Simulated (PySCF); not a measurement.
# Timings for C3H9LuO3: r²SCAN, PBE0 and more

C3H9LuO3 has 16 atoms, and is taken here as neutral and with spin multiplicity 1. A run at the PBE0 level (162 basis functions) needed 9.7 s in PySCF, on 4 threads of an Arm Neoverse V2, building on an earlier run. Every run below took under a minute.

Neighbour distances: Lu–O 2.01 Å, C–O 1.39 Å, C–H 1.11 Å. Single points with forces, run with PySCF 2.14.0. Settings: Lu lcecp-1-SVP with ECP60, O def2-SVP, C def2-SVP, H def2-SVP (162 functions); density fitting; 14 f electrons in the core, outside the multiplicity; started from an earlier run. Hardware for each run: 4 threads of an Arm Neoverse V2.

| Method | Energy (hartree) | HOMO–LUMO gap (eV) | Dipole (D) | Wall time |
| --- | --- | --- | --- | --- |
| TPSS | −385.35040 | 3.59 | 0.05 | 16 s |
| r²SCAN | −385.12142 | 3.95 | 0.05 | 15 s |
| CAM-B3LYP | −385.12571 | 7.62 | 0.05 | 13 s |
| PBE0 | −384.89896 | 5.50 | 0.05 | 9.7 s |

No ratio to TPSS is drawn for CAM-B3LYP or PBE0, because of a start from an earlier run.

The PBE0 run was launched with `OMP_NUM_THREADS=4 python run.py`.

Times are wall-clock times, each measured once on a host shared with other jobs, which makes it rough. The results hold for the settings shown, and need not be converged.
